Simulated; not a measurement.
# Timings for SiPH3O: HF and r²SCAN

SiPH3O (SMILES [O-]P[SiH2]) has 6 atoms, and is taken here with a charge of −1 and with spin multiplicity 2. A run at the r²SCAN-D4/def2-SVPD level (95 basis functions) took 2.3 s, on 2 threads of an Arm Neoverse V2. Every run below took under ten seconds.

Neighbour distances: Si–P 2.21 Å, P–O 1.49 Å, P–H 1.44 Å, Si–H 1.48 to 1.49 Å. Single points, run with an electronic-structure code. Settings: unrestricted. Each one ran with 2 threads of an Arm Neoverse V2.
- r²SCAN-D4 (def2-SVPD, 95 functions; no search from other starts): 2.3 s; energy −707.53828 hartree
- HF (STO-3G, 26 functions): 0.12 s; energy −697.84444 hartree

No cost ratio is given, since the runs differ in settings.

The r²SCAN-D4/def2-SVPD run was launched with `dft run input.yaml --threads 2 --pin off --max-ram 4350MiB --events-out events.jsonl --progress --plain --runs-dir runs`.

Each time is the wall time of a single run on a shared host, where other jobs can slow it. The program was a development build of December 2026, and later builds may differ in speed. Unless noted, its times include a search for a lower state from other starts. Results belong to these settings; their convergence is not shown here.
